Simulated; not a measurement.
# Timings for LuIn2O2Br: PBE and r²SCAN

The system is a crystal of composition LuIn2O2Br. A run at the r²SCAN level (6 atoms, 12×12×4 k mesh) needed 50 s, on 1 thread of an Intel Xeon at 2.7 GHz. Every run below took under five minutes.

Cell: 6 atoms, space group P-3m1, edges of 3.506, 3.506 and 11.287 Å, angles of 90°, 90° and 120°, 20.02 Å³ per atom. Single points with forces and stress, computed with an electronic-structure code. Settings: a 12×12×4 k mesh; no spin polarisation. Each one ran with 1 thread of an Intel Xeon at 2.7 GHz.

| Method | Basis | Gap (eV) | Pressure (GPa) | Largest force (eV/Å) | Wall time | Notes |
| --- | --- | --- | --- | --- | --- | --- |
| PBE | PAW, 420 eV | 0.08 | 0.0 | 0.001 | 1.9 min | also bands on a path, DOS, Bader charges and populations |
| r²SCAN | PAW, 500 eV | 0.18 | −2.0 | 0.123 | 50 s |  |

No ratio is drawn from the two times, since the runs differ in settings.

The r²SCAN run was launched with `dft run input.yaml --threads 1 --pin off --max-ram 2560MiB --backend cpu --events-out ev --progress --plain --runs-dir out`.

Times are wall-clock times, each measured once on a shared host, where other jobs can slow it. The times of the program are those of a development build of December 2026. Gaps are read on the k mesh, which can miss the band edges. Results belong to these settings; their convergence is not shown here.
